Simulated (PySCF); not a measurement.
C6H4FN3 at 2 levels of theory: results, times and hardware

C6H4FN3 (SMILES Cc1cnc(F)nc1C#N) has 14 atoms, and is taken here as neutral and with spin multiplicity 1. A run at the B3LYP/def2-SVP level (160 basis functions) needed 17 s in PySCF, on 1 thread of an Arm Neoverse N1. Every run below took under a minute.

Neighbour distances: C–F 1.32 Å, C–N 1.14 to 1.33 Å, C–C 1.39 to 1.49 Å, C–H 1.08 to 1.09 Å. Single point, run with PySCF 2.14.0 (with in-house routines). Settings: def2-SVP (160 functions); density fitting; continuum solvent, tetrahydrofuran. B3LYP took 17 s on 1 thread of an Arm Neoverse N1. Result: energy −494.76233 hartree, HOMO–LUMO gap 5.27 eV, dipole 5.20 D.

The geometry is the same as above. NMR calculation with field gradients, computed with PySCF 2.14.0 (with in-house routines). Settings: pcSseg-1 (190 functions); density fitting; continuum solvent, tetrahydrofuran. KT2 took 37 s on 1 thread of an Arm Neoverse N1. Result: mean C shielding 65.5 ppm, mean H shielding 27.39 ppm, HOMO–LUMO gap 3.51 eV.

Times are wall-clock times, each measured once on a shared host, where other jobs can slow it. Results belong to these settings; their convergence is not shown here.
